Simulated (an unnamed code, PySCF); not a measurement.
# The cost of calculations on C3H13PSi2

C3H13PSi2 (SMILES CC(C)[SiH]([SiH3])P) has 19 atoms, and is taken here as neutral and with spin multiplicity 1.

Neighbour distances include: Si–P 2.26 Å, Si–Si 2.33 Å, Si–C 1.92 Å, C–C 1.52 to 1.53 Å. Single points, run with the unnamed code. Hardware for each run: 4 threads of an Arm Neoverse V1.

| Method | Basis | Energy (hartree) | Wall time | Notes |
| --- | --- | --- | --- | --- |
| r²SCAN-D4 | def2-SVP (161 functions) | −1041.95048 | 2.8 s | no search from other starts |
| HF | STO-3G (55 functions) | −1027.95535 | 0.26 s |  |

No ratio is drawn from the two times, since the runs differ in settings.

Another geometry was used too. Neighbour distances include: Si–P 2.25 Å, Si–Si 2.33 Å, Si–C 1.92 Å, C–C 1.52 to 1.53 Å. NMR calculation, run with PySCF 2.14.0 (with in-house routines). Settings: pcSseg-1 (188 functions); density fitting; PBE0. Result: mean C shielding 164.6 ppm, mean H shielding 29.83 ppm, HOMO–LUMO gap 7.09 eV.

The r²SCAN-D4/def2-SVP run was launched with `dft run input.yaml --threads 4 --pin off --max-ram 7830MiB --events-out events.jsonl --progress --plain --runs-dir runs`.

Times are wall-clock times, each measured once on a host shared with other jobs, which makes it rough. The unnamed code was a development build of December 2026, and later builds may differ in speed. Unless noted, its times include a search for a lower state from other starts. The results hold for the settings shown, and need not be converged.
